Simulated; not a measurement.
# Timings for HgCl2: PBE, CCSD(T) and more

HgCl2 has 3 atoms, and is taken here as neutral and with spin multiplicity 3, which need not be its ground state. A run at the CCSD(T)/def2-TZVPP level (143 basis functions) needed 42 s, on 4 threads of an Arm Neoverse V2, building on an earlier run.

Neighbour distances: Hg–Cl 2.62 Å. Single points, computed with an electronic-structure code. Settings: unrestricted; no search from other starts; core potential; started from an earlier run. Each one ran with 4 threads of an Arm Neoverse V2.

| Method | Basis | Energy (hartree) | Correlation energy (hartree) | Wall time | Notes |
| --- | --- | --- | --- | --- | --- |
| PBE-D4 | def2-TZVP (117 functions) | −1073.53364 | – | 3.1 s |  |
| r²SCAN-D4 | def2-TZVP (117 functions) | −1073.86946 | – | 9.0 s |  |
| BHLYP-D4 | def2-TZVP (117 functions) | −1073.71722 | – | 6.5 s |  |
| HSE06-D4 | def2-TZVP (117 functions) | −1073.53159 | – | 4.8 s |  |
| ωB97X-V | def2-TZVP (117 functions) | −1073.65756 | – | 19 s |  |
| MP2 | def2-TZVP (117 functions) | −1072.27427 | −0.78283 | 2.0 s | 10 frozen orbitals |
| RPA@PBE | def2-TZVP (117 functions) | −1072.63126 | −1.23654 | 3.7 s | 10 frozen orbitals |
| CCSD(T) | def2-TZVPP (143 functions) | −1072.51889 | −1.02657 | 42 s | 10 frozen orbitals |

No ratio to PBE-D4/def2-TZVP is drawn for the higher levels, because of different settings or a start from an earlier run.

The CCSD(T)/def2-TZVPP run was launched with `dft run in.yaml --threads 4 --pin off --events-out ev --progress --plain --max-ram 3916MiB`.

Each time is the wall time of a single run on a host shared with other jobs, which makes it rough. The program was a development build of December 2026, and later builds may differ in speed. The results hold for the settings shown, and need not be converged.
